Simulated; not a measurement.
# What PBE and HSE06 cost for HfAl143N144

The system is a supercell of composition HfAl143N144 with a charge of −1 per cell. A run at the HSE06 level (288 atoms, 1×1×1 shifted k mesh) took 4.1 min, on one NVIDIA GB200 GPU and 8 threads of an Arm Neoverse V2.

Cell: 288 atoms, edges of 12.455, 16.180 and 14.951 Å, angles of 90°, 10.46 Å³ per atom. Single points with forces, populations and analysis of states, computed with an electronic-structure code. Settings: a 1×1×1 shifted k mesh; no spin polarisation; symmetry off.

| Method | Basis | Gap (eV) | Largest force (eV/Å) | Wall time | Hardware |
| --- | --- | --- | --- | --- | --- |
| PBE | PAW, 420 eV | 0.53 | 0.209 | 24 s | 1 × NVIDIA H100 + 4 threads, AMD EPYC 7R13 (Zen 3) |
| r²SCAN | PAW, 500 eV | 0.76 | 0.484 | 35 s | 1 × NVIDIA H100 + 4 threads, AMD EPYC 7R13 (Zen 3) |
| HSE06 | PAW, 420 eV | 1.18 | 0.566 | 4.1 min | 1 × NVIDIA GB200 + 8 threads, Arm Neoverse V2 |

No ratio to PBE is drawn for r²SCAN or HSE06, since the runs differ in hardware or settings. From PBE to HSE06 the gap goes from 0.53 to 1.18 eV.

The HSE06 run was launched with `dft run in.yaml --threads 8 --pin off --max-ram 118750MiB --runs-dir r --events-out ev --progress --plain --backend cuda --devices 0, --max-vram 170GiB`.

Each time is the wall time of a single run on a host shared with other jobs, which makes it rough. Other jobs may have used the GPU too. The program was a development build of December 2026, and later builds may differ in speed. Gaps lie between the cell's highest filled and lowest empty level on the k mesh. Results belong to these settings; their convergence is not shown here.
